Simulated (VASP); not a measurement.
# What PBE and r²SCAN cost for Nb3B5

The system is a crystal of composition Nb3B5. A run at the r²SCAN level (8 atoms, 6×6×10 k mesh) took 8.3 min in VASP, with 1 MPI rank on an AMD EPYC (Zen 5). Every run below took under ten minutes.

Cell: 8 atoms, space group P4mm, edges of 5.023, 5.023 and 3.293 Å, angles of 90°, 10.39 Å³ per atom. Single points with forces and stress, run with VASP 6.6.1. Settings: a 6×6×10 k mesh; no spin polarisation.

| Method | Basis | Gap (eV) | Pressure (GPa) | Largest force (eV/Å) | Wall time | Hardware | Notes |
| --- | --- | --- | --- | --- | --- | --- | --- |
| PBE | PAW (B, Nb_sv), 520 eV | none | −0.3 | 0.020 | 1.8 min | 1 MPI rank, Intel Xeon 6975P-C (Granite Rapids) | also fields on a grid |
| r²SCAN | PAW (B, Nb_sv), 550 eV | none | −1.2 | 0.099 | 8.3 min | 1 MPI rank, AMD EPYC (Zen 5) |  |

No cost ratio is given, since the runs differ in hardware and settings. The time of r²SCAN includes a first step with PBE, which took 2.2 min. A busy host probably lengthened the run of PBE.

Each step of the r²SCAN run was launched with `mpirun -np 1 vasp_std > vasp.out`.

Times are wall-clock times, each measured once on a host shared with other jobs, which makes it rough. The results hold for the settings shown, and need not be converged.
